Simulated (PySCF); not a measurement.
# How long does B3LYP take for B5SiH11?

B5SiH11 has 17 atoms, and is taken here as neutral and with spin multiplicity 1. An NMR calculation at the B3LYP/pcSseg-1 level (164 basis functions) took 18 s in PySCF, on 1 thread of an Arm Neoverse V1.

Neighbour distances: B–Si 1.95 Å, B–B 1.56 to 1.95 Å, Si–H 1.48 Å, B–H 1.16 to 1.32 Å. NMR calculation, computed with PySCF 2.14.0 (with in-house routines). Settings: pcSseg-1 (164 functions); density fitting. B3LYP took 18 s on 1 thread of an Arm Neoverse V1. Result: mean H shielding 28.71 ppm, HOMO–LUMO gap 5.91 eV.

Another geometry was used too. Neighbour distances: B–Si 1.96 Å, B–B 1.56 to 1.95 Å, Si–H 1.48 Å, B–H 1.16 to 1.32 Å. NMR calculation, computed with PySCF 2.14.0 (with in-house routines). Settings: pcSseg-1 (164 functions); density fitting. PBE0 took 32 s on 1 thread of an Arm Neoverse N1. Result: mean H shielding 28.51 ppm, HOMO–LUMO gap 6.27 eV.

Times are wall-clock times, each measured once on a shared host, where other jobs can slow it. Results belong to these settings; their convergence is not shown here.
